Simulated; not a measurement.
Mg2O: results and run times by method

Mg2O has 3 atoms, and is taken here with a charge of −1 and with spin multiplicity 2. A run at the CCSD(T)/def2-TZVPD level (110 basis functions) finished in 5.5 s, on one NVIDIA H100 GPU and 2 threads of an AMD EPYC 7R13 (Zen 3), building on an earlier run.

Neighbour distances: Mg–O 1.81 Å. Single points, computed with an electronic-structure code. Settings: def2-TZVPD (110 functions); unrestricted.

Method     Energy (hartree)  Correlation energy (hartree)  Wall time  Hardware                                            Notes
PBE-D4     −475.16837        –                             1.5 s      2 threads, AMD EPYC 7R13 (Zen 3)                    no search from other starts; started from an earlier run
r²SCAN-D4  −475.39473        –                             3.8 s      2 threads, AMD EPYC 7R13 (Zen 3)                    no search from other starts; started from an earlier run
PBE0-D4    −475.19140        –                             6.5 s      2 threads, AMD EPYC 7R13 (Zen 3)
CCSD(T)    −474.83566        −0.67706                      5.5 s      1 × NVIDIA H100 + 2 threads, AMD EPYC 7R13 (Zen 3)  3 frozen orbitals; no search from other starts; started from an earlier run

No ratio to PBE-D4 is drawn for r²SCAN-D4, PBE0-D4 or CCSD(T), because of different hardware or settings or a start from an earlier run. The highest filled level lies above zero in at least one run, where the extra charge is then held only by the finite basis. ⟨S²⟩ of the unrestricted determinant reaches 0.91, against 0.75 for a pure spin state. The T1 diagnostic reaches 0.063, so coupled cluster is less dependable here than usual.

The CCSD(T) run was launched with:
    dft run in.yaml --threads 2 --pin off --events-out ev --progress --plain --max-ram 22528MiB --backend cuda --devices 0, --max-vram 18GiB

Each time is the wall time of a single run on a shared host, where other jobs can slow it. Other jobs may have used the GPU too. The program was a development build of December 2026, and later builds may differ in speed. Unless noted, its times include a search for a lower state from other starts. The results hold for the settings shown, and need not be converged.
